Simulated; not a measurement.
# TiNbRe2 at 2 levels of theory: results, times and hardware

The system is a crystal of composition TiNbRe2. A relaxation of cell and atoms at the r²SCAN level (4 atoms, 12×12×12 k mesh) took 1.9 min, on 1 thread of an Arm Neoverse V1. Every run below took under five minutes.

Starting cell: 4 atoms, space group Fm-3m, edges of 4.470 Å, angles of 60°, 15.79 Å³ per atom. Relaxations of cell and atoms, computed with an electronic-structure code. Settings: a 12×12×12 k mesh; no spin polarisation.
- PBE (plane waves to 420 eV with PAW): 30 s on 1 thread of an Arm Neoverse V2; relaxed volume 15.80 Å³/atom, no gap
- r²SCAN (plane waves to 500 eV with PAW): 1.9 min on 1 thread of an Arm Neoverse V1; relaxed volume 15.62 Å³/atom, no gap

No ratio is drawn from the two times, since the runs differ in hardware and settings.

The r²SCAN run was launched with `dft run input.yaml --threads 1 --pin off --max-ram 2560MiB --backend cpu --events-out ev --progress --plain --runs-dir out`.

Each time is the wall time of a single run on a shared host, where other jobs can slow it. The times of the program are those of a development build of December 2026. The results hold for the settings shown, and need not be converged.
